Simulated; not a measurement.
# Sn24H30 at 2 levels of theory: results, times and hardware

Sn24H30 has 54 atoms, and is taken here as neutral and with spin multiplicity 3, which need not be its ground state. A run at the PBE0-D4/def2-TZVP level (1380 basis functions) needed 79 s, on one NVIDIA H100 GPU and 11 threads of an AMD EPYC 7R13 (Zen 3). Every run below took under five minutes.

Neighbour distances: Sn–Sn 2.82 to 2.84 Å, Sn–H 1.74 to 1.75 Å. Single points, computed with an electronic-structure code. Settings: def2-TZVP (1380 functions); unrestricted; no search from other starts; density fitting; core potential. Each run used one NVIDIA H100 GPU and 11 threads of an AMD EPYC 7R13 (Zen 3).
- PBE-D4 (started from an earlier run): 40 s; energy −5161.83545 hartree
- PBE0-D4: 79 s; energy −5162.07844 hartree

No ratio is drawn from the two times, since the runs differ in settings.

The PBE0-D4 run was launched with `dft run in.yaml --threads 11 --pin off --events-out ev --progress --plain --max-ram 174080MiB --backend cuda --devices 0, --max-vram 75GiB`.

Each time is the wall time of a single run on a shared host, where other jobs can slow it. The program was a development build of December 2026, and later builds may differ in speed. Results belong to these settings; their convergence is not shown here.
